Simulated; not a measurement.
What PBE and RPA@PBE cost for NiN2H4

NiN2H4 has 7 atoms, and is taken here as neutral and with spin multiplicity 1. A run at the RPA@PBE/def2-TZVP level (131 basis functions) took 3.7 s, on 4 threads of an Arm Neoverse V2, building on an earlier run. Every run below took under ten seconds.

Neighbour distances: Ni–N 1.73 Å, N–H 1.02 Å. Single points, run with an electronic-structure code. Settings: def2-TZVP (131 functions); no search from other starts; started from an earlier run. Each one ran with 4 threads of an Arm Neoverse V2.

Method     Energy (hartree)  Correlation energy (hartree)  HOMO–LUMO gap (eV)  Wall time  Notes
BLYP-D4    −1620.37768       –                             0.65                0.85 s
PBE-D4     −1619.94472       –                             0.59                0.85 s
r²SCAN-D4  −1620.22064       –                             0.91                1.6 s
HF         −1618.02917       –                             12.38               1.1 s
LC-ωPBE    −1620.00768       –                             8.91                2.2 s
PBE0-D4    −1619.90785       –                             3.96                1.1 s
ωB97M-V    −1620.13665       –                             8.95                9.5 s
RPA@PBE    −1619.51941       −1.64370                      –                   3.7 s      7 frozen orbitals

No ratio to PBE-D4 is drawn for the higher levels, because of a start from an earlier run.

The RPA@PBE run was launched with:
    dft run in.yaml --threads 4 --pin off --events-out ev --progress --plain --max-ram 3916MiB

Each time is the wall time of a single run on a shared host, where other jobs can slow it. The program was a development build of December 2026, and later builds may differ in speed. The results hold for the settings shown, and need not be converged.
